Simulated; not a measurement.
What PBE and CCSD(T) cost for Ga2I6

Ga2I6 has 8 atoms, and is taken here as neutral and with spin multiplicity 1. A run at the CCSD(T)/def2-SVP level (178 basis functions) took 52 s, on 8 threads of an Intel Xeon 6975P-C (Granite Rapids). Every run below took under a minute.

Neighbour distances: Ga–I 2.49 to 2.69 Å. Single points, computed with an electronic-structure code. Settings: core potential. Each run used 8 threads of an Intel Xeon 6975P-C (Granite Rapids).

Method     Basis                     Energy (hartree)  Wall time  Notes
LDA        def2-TZVPP                −5627.81041       2.9 s      also forces
PBE-D4     def2-TZVPP                −5635.69415       3.6 s      also forces
B97M-V     def2-TZVPP                −5635.48368       13 s       also forces
r²SCAN-D4  def2-TZVPP                −5637.01429       7.2 s      also forces
B3LYP-D4   def2-TZVPP                −5637.01918       13 s       also forces
PBE0-D4    def2-TZVPP                −5635.92973       13 s       also forces
ωB97M-V    def2-TZVPP                −5636.02264       23 s       also forces
PBE-QIDH   def2-TZVPP                −5634.32853       16 s
MP2        def2-TZVPP                −5630.25991       15 s
CCSD(T)    def2-SVP (178 functions)  −5627.45472       52 s

With matching settings and hardware, r²SCAN-D4/def2-TZVPP took about 2.0 times as long as PBE-D4/def2-TZVPP, and ωB97M-V/def2-TZVPP about 6.5 times. No ratio to PBE-D4/def2-TZVPP is drawn for PBE-QIDH/def2-TZVPP, MP2/def2-TZVPP or CCSD(T)/def2-SVP, since the runs differ in settings.

The CCSD(T)/def2-SVP run was launched with:
    dft run input.yaml --threads 8 --pin off --max-ram 18432MiB --backend cpu --events-out ev --progress --plain --runs-dir out

Each time is the wall time of a single run on a shared host, where other jobs can slow it. The program was a development build of December 2026, and later builds may differ in speed. Unless noted, its times include a search for a lower state from other starts. Results belong to these settings; their convergence is not shown here.
